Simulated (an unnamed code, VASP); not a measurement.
# MgSi11N15 at 5 levels of theory: results, times and hardware

The system is a supercell of composition MgSi11N15 with a charge of +1 per cell. A run at the HSE06 level (27 atoms, 1×1×1 shifted k mesh) took 8.6 s in the unnamed code, on 8 threads of an Intel Xeon Platinum 8259CL (Cascade Lake), building on an earlier run.

Cell: 27 atoms, edges of 7.663, 7.663 and 5.852 Å, angles of 90°, 90° and 120°, 11.02 Å³ per atom. Single points with forces, computed with the unnamed code. Settings: a 1×1×1 shifted k mesh; no spin polarisation. Each run used 8 threads of an Intel Xeon Platinum 8259CL (Cascade Lake).

| Method | Basis | Gap (eV) | Largest force (eV/Å) | Wall time | Notes |
| --- | --- | --- | --- | --- | --- |
| LDA | PAW (an earlier set), 420 eV | 3.54 | 0.285 | 1.4 s |  |
| PBE | PAW (an earlier set), 550 eV | 3.70 | 0.013 | 1.7 s |  |
| r²SCAN | PAW (an earlier set), 500 eV | 4.10 | 0.252 | 2.5 s |  |
| HSE06 | PAW (an earlier set), 420 eV | 5.00 | 0.303 | 8.6 s | started from an earlier run; also populations and analysis of states |

No ratio to PBE is drawn for r²SCAN or HSE06, since the runs differ in settings. The gap is 1.46 eV wider with HSE06 than with LDA.

Cell: 27 atoms, edges of 7.663, 7.663 and 5.852 Å, angles of 90°, 90° and 120°, 11.02 Å³ per atom. Its atoms' positions may differ from those above. Single points with forces and stress, computed with VASP 6.6.1. Settings: a 1×1×1 shifted k mesh; no spin polarisation; symmetry off. Each run used 1 MPI rank on an Intel Xeon.

| Method | Basis | Largest force (eV/Å) | Notes |
| --- | --- | --- | --- |
| PBEsol | PAW (Mg, N, Si), 520 eV | 0.110 | also fields on a grid |
| r²SCAN | PAW (Mg, N, Si), 580 eV | 0.354 | also fields on a grid |
| HSE06 | PAW (Mg, N, Si), 520 eV | 0.698 | PRECFOCK = Fast |

The HSE06 (unnamed code) run was launched with `dft run input.yaml --threads 8 --pin off --max-ram 18841MiB --backend cpu --events-out ev --progress --plain --runs-dir out`.

Each time is the wall time of a single run on a shared host, where other jobs can slow it. The unnamed code was a development build of December 2026, and later builds may differ in speed. Gaps lie between the cell's highest filled and lowest empty level on the k mesh. The 1×1×1 mesh is coarse, and a denser one would cost more. Results belong to these settings; their convergence is not shown here.
